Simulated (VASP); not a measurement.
# What PBE and r²SCAN cost for NaLi2N

The system is a periodic cell of composition NaLi2N. A run at the r²SCAN level (4 atoms, 6×6×4 k mesh) needed 12 min in VASP, with 1 MPI rank on an AMD EPYC 7R13 (Zen 3).

Cell: 4 atoms, edges of 3.681, 3.681 and 4.600 Å, angles of 90°, 90° and 119.7°, 13.53 Å³ per atom. Single points with forces and stress, run with VASP 6.6.1. Settings: no spin polarisation.

| Method | Basis | k mesh | Gap (eV) | Pressure (GPa) | Largest force (eV/Å) | Wall time | Hardware |
| --- | --- | --- | --- | --- | --- | --- | --- |
| PBE | PAW (Li_sv, N, Na_pv), 750 eV | 8×8×6 | none | 17.0 | 0.045 | 4.3 min | 1 MPI rank, AMD EPYC 7R13 (Zen 3) |
| PBEsol | PAW (Li_sv, N, Na_pv), 750 eV | 6×6×4 | none | 15.8 | 0.044 | 49 s | 1 MPI rank, Intel Xeon Platinum 8375C (Ice Lake) |
| r²SCAN | PAW (Li_sv, N, Na_pv), 830 eV | 6×6×4 | none | 15.7 | 0.005 | 12 min | 1 MPI rank, AMD EPYC 7R13 (Zen 3) |

No ratio to PBE is drawn for r²SCAN, since the runs differ in settings. The time of r²SCAN includes a first step with PBE, which took 2.3 min.

Each step of the r²SCAN run was launched with `mpirun -np 1 vasp_std > vasp.out`.

Times are wall-clock times, each measured once on a host shared with other jobs, which makes it rough. The results hold for the settings shown, and need not be converged.
